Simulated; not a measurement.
# The cost of calculations on C4H6Br2

C4H6Br2 (SMILES BrCC1CC1Br) has 12 atoms, and is taken here as neutral and with spin multiplicity 1. A run at the CCSD(T)/def2-SVP level (150 basis functions) took 45 s, on 4 threads of an Arm Neoverse V2. Every run below took under a minute.

Neighbour distances: C–Br 1.91 to 1.95 Å, C–C 1.49 to 1.51 Å, C–H 1.09 to 1.10 Å. Single points, computed with an electronic-structure code. Each run used 4 threads of an Arm Neoverse V2.
- MP2 (def2-TZVPP, 304 functions; 22 frozen orbitals): 9.6 s; energy −5301.04653 hartree, correlation energy −1.22842 hartree
- CCSD(T) (def2-SVP, 150 functions; 22 frozen orbitals): 45 s; energy −5300.10564 hartree, correlation energy −1.08826 hartree

No ratio is drawn from the two times, since the runs differ in settings.

Another geometry was used too. Neighbour distances: C–Br 1.93 to 1.96 Å, C–C 1.49 to 1.50 Å, C–H 1.08 to 1.09 Å. Single point, computed with an electronic-structure code. Settings: def2-SVP (150 functions); no search from other starts. r²SCAN-D4 took 2.1 s on 4 threads of an Arm Neoverse V2. Result: energy −5303.47287 hartree.

The CCSD(T)/def2-SVP run was launched with `dft run input.yaml --threads 4 --pin off --max-ram 7830MiB --events-out events.jsonl --progress --plain --runs-dir runs`.

Times are wall-clock times, each measured once on a shared host, where other jobs can slow it. The program was a development build of December 2026, and later builds may differ in speed. Unless noted, its times include a search for a lower state from other starts. Results belong to these settings; their convergence is not shown here.
